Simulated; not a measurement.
# B9Si at 3 levels of theory: results, times and hardware

B9Si has 10 atoms, and is taken here as neutral and with spin multiplicity 2. A run at the PBE0-D4/def2-TZVP level (316 basis functions) took 19 s, on 4 threads of an Arm Neoverse V2, building on an earlier run. Every run below took under a minute.

Neighbour distances: B–Si 1.85 to 2.31 Å, B–B 1.52 to 1.93 Å. Single points, computed with an electronic-structure code. Settings: def2-TZVP (316 functions); unrestricted; no search from other starts; started from an earlier run. Hardware for each run: 4 threads of an Arm Neoverse V2.

| Method | Energy (hartree) | Dipole (D) | Wall time | Notes |
| --- | --- | --- | --- | --- |
| PBE-D4 | −512.45314 | 1.41 | 8.5 s | also forces |
| r²SCAN-D4 | −512.76640 | – | 18 s |  |
| PBE0-D4 | −512.49718 | – | 19 s |  |

No ratio to PBE-D4 is drawn for r²SCAN-D4 or PBE0-D4, since the runs differ in settings.

The PBE0-D4 run was launched with `dft run in.yaml --threads 4 --pin off --events-out ev --progress --plain --max-ram 6963MiB`.

Each time is the wall time of a single run on a shared host, where other jobs can slow it. The program was a development build of December 2026, and later builds may differ in speed. Results belong to these settings; their convergence is not shown here.
